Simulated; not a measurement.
# Ti2NiCu at 2 levels of theory: results, times and hardware

The system is a crystal of composition Ti2NiCu. A run at the r²SCAN level (4 atoms, 16×12×10 k mesh) needed 5.9 min, on 4 threads of an Arm Neoverse V1. Every run below took under ten minutes.

Cell: 4 atoms, space group Pmm2, edges of 2.730, 4.364 and 4.669 Å, angles of 90°, 13.90 Å³ per atom. Single points with forces, stress, bands on a path, DOS, Bader charges, populations and fields on a grid, run with an electronic-structure code. Settings: a 16×12×10 k mesh. Each one ran with 4 threads of an Arm Neoverse V1.
- PBE (plane waves to 420 eV with PAW; no spin polarisation; started from an earlier run): 63 s; no gap, pressure 0.0 GPa, largest force 0.000 eV/Å
- r²SCAN (plane waves to 500 eV with PAW; spin-polarised): 5.9 min; no gap, pressure −2.9 GPa, largest force 0.140 eV/Å, net moment 1.08 μB

No cost ratio is given, since the runs differ in settings.

The r²SCAN run was launched with `dft run input.yaml --threads 4 --pin off --max-ram 8192MiB --backend cpu --events-out ev --progress --plain --runs-dir out`.

Each time is the wall time of a single run on a shared host, where other jobs can slow it. The program was a development build of December 2026, and later builds may differ in speed. With spin, its times can include a search for a lower state. Some runs may not have reached the lowest state. The results hold for the settings shown, and need not be converged.
